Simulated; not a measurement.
Timings for Ti2Co: PBE, r²SCAN and more

The system is a crystal of composition Ti2Co. A relaxation of cell and atoms at the r²SCAN level (6 atoms, 10×10×10 k mesh) needed 5.7 min, on 1 thread of a virtual AMD Turin (Zen 5). Every run below took under ten minutes.

Starting cell: 6 atoms, space group Fd-3m, edges of 4.759 Å, angles of 60°, 12.70 Å³ per atom. Relaxations of cell and atoms, run with an electronic-structure code. Further output: populations. Settings: a 10×10×10 k mesh; spin-polarised. Hardware for each run: 1 thread of a virtual AMD Turin (Zen 5).

Method  Basis        Relaxed volume (Å³/atom)  Gap (eV)  Net moment (μB)  Wall time
LDA     PAW, 420 eV  13.49                     none      1.24             3.0 min
PBE     PAW, 420 eV  14.99                     none      2.28             3.6 min
r²SCAN  PAW, 500 eV  15.10                     none      4.85             5.7 min

No ratio to PBE is drawn for r²SCAN, since the runs differ in settings.

The r²SCAN run was launched with:
    dft run input.yaml --threads 1 --pin off --max-ram 2560MiB --backend cpu --events-out ev --progress --plain --runs-dir out

Each time is the wall time of a single run on a shared host, where other jobs can slow it. The program was a development build of December 2026, and later builds may differ in speed. With spin, its times can include a search for a lower state. Some runs may not have reached the lowest state. Results belong to these settings; their convergence is not shown here.
